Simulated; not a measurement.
# The cost of calculations on C4H4F2O3

C4H4F2O3 (SMILES O=C(OC=CO)C(F)F) has 13 atoms, and is taken here as neutral and with spin multiplicity 1. A run at the CCSD(T)/def2-SVP level (146 basis functions) took 2.0 min, on 2 threads of an Arm Neoverse V2. Every run below took under five minutes.

Neighbour distances include: C–F 1.35 Å, C–O 1.20 to 1.39 Å, C–C 1.34 to 1.53 Å, O–H 0.97 Å. Single points, computed with an electronic-structure code. Each one ran with 2 threads of an Arm Neoverse V2.

| Method | Basis | Energy (hartree) | Correlation energy (hartree) | Wall time | Notes |
| --- | --- | --- | --- | --- | --- |
| MP2 | def2-TZVPP (335 functions) | −579.29973 | −1.81897 | 18 s | 9 frozen orbitals |
| CCSD(T) | def2-SVP (146 functions) | −578.28809 | −1.50772 | 2.0 min | 9 frozen orbitals |

No ratio is drawn from the two times, since the runs differ in settings.

Another geometry was used too. Neighbour distances include: C–F 1.35 Å, C–O 1.20 to 1.40 Å, C–C 1.33 to 1.55 Å, O–H 0.97 Å. Single point, run with an electronic-structure code. Settings: def2-SVP (146 functions); no search from other starts. r²SCAN-D4 took 3.6 s on 2 threads of an Arm Neoverse V2. Result: energy −579.43872 hartree, HOMO–LUMO gap 4.17 eV.

The CCSD(T)/def2-SVP run was launched with `dft run input.yaml --threads 2 --pin off --max-ram 5220MiB --events-out events.jsonl --progress --plain --runs-dir runs`.

Each time is the wall time of a single run on a host shared with other jobs, which makes it rough. The program was a development build of December 2026, and later builds may differ in speed. Unless noted, its times include a search for a lower state from other starts. Results belong to these settings; their convergence is not shown here.
